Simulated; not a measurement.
# How long does r²SCAN take for Si2HO?

Si2HO (SMILES O=[Si]=[SiH+]) has 4 atoms, and is taken here with a charge of +1 and with spin multiplicity 1. A run at the r²SCAN-D4/def2-SVP level (55 basis functions) finished in 0.80 s, on 2 threads of an Arm Neoverse V2.

Neighbour distances: Si–Si 2.30 Å, Si–O 1.49 Å, Si–H 1.51 Å. Single points, computed with an electronic-structure code. Each run used 2 threads of an Arm Neoverse V2.
- r²SCAN-D4 (def2-SVP, 55 functions; no search from other starts): 0.80 s; energy −654.08093 hartree, HOMO–LUMO gap 1.72 eV
- HF (STO-3G, 24 functions): 0.08 s; energy −645.34862 hartree

No cost ratio is given, since the runs differ in settings.

The r²SCAN-D4/def2-SVP run was launched with `dft run input.yaml --threads 2 --pin off --max-ram 4350MiB --events-out events.jsonl --progress --plain --runs-dir runs`.

Each time is the wall time of a single run on a host shared with other jobs, which makes it rough. The times of the program are those of a development build of December 2026. Unless noted, its times include a search for a lower state from other starts. The results hold for the settings shown, and need not be converged.
